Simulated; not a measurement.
# How long does r²SCAN take for Ta5Cu?

The system is a crystal of composition Ta5Cu. A run at the r²SCAN level (12 atoms, 10×10×2 k mesh) needed 3.5 min, on 1 thread of an Intel Xeon at 2.5 GHz (Skylake/Cascade Lake).

Cell: 12 atoms, space group P4/nmm, edges of 3.301, 3.301 and 19.072 Å, angles of 90°, 17.32 Å³ per atom. Single points with forces and stress, computed with an electronic-structure code. Settings: no spin polarisation. Hardware for each run: 1 thread of an Intel Xeon at 2.5 GHz (Skylake/Cascade Lake).

| Method | Basis | k mesh | Gap (eV) | Pressure (GPa) | Largest force (eV/Å) | Wall time |
| --- | --- | --- | --- | --- | --- | --- |
| PBE | PAW, 420 eV | 6×6×1 | none | 0.2 | 0.071 | 24 s |
| r²SCAN | PAW, 500 eV | 10×10×2 | none | −3.1 | 0.126 | 3.5 min |

No cost ratio is given, since the runs differ in settings.

The r²SCAN run was launched with `dft run input.yaml --threads 1 --pin off --max-ram 2560MiB --backend cpu --events-out ev --progress --plain --runs-dir out`.

Times are wall-clock times, each measured once on a host shared with other jobs, which makes it rough. The program was a development build of December 2026, and later builds may differ in speed. Results belong to these settings; their convergence is not shown here.
